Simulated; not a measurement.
# In2O3 at 2 levels of theory: results, times and hardware

The system is a periodic cell of composition In2O3. A run at the HSE06 level (80 atoms, 1×1×1 shifted k mesh) finished in 15 min, on 7 threads of an Arm Neoverse V2.

Cell: 80 atoms, space group P1, edges of 9.938 Å, angles of 90°, 12.27 Å³ per atom. Single points with forces, populations and analysis of states, run with an electronic-structure code. Settings: plane waves to 420 eV with PAW; a 1×1×1 shifted k mesh; no spin polarisation; symmetry off. Each one ran with 7 threads of an Arm Neoverse V2.
- PBE: 72 s; gap 2.12 eV, largest force 5.401 eV/Å
- HSE06: 15 min; gap 3.54 eV, largest force 5.417 eV/Å

On like hardware and at like settings, HSE06 took about 13 times as long as PBE. From PBE to HSE06 the gap goes from 2.12 to 3.54 eV. The forces show that the atoms are well away from equilibrium.

The HSE06 run was launched with `dft run in.yaml --threads 7 --pin off --max-ram 13300MiB --runs-dir r --events-out ev --progress --plain`.

Each time is the wall time of a single run on a host shared with other jobs, which makes it rough. The times of the program are those of a development build of December 2026. Gaps are read on the k mesh, which can miss the band edges. The results hold for the settings shown, and need not be converged.
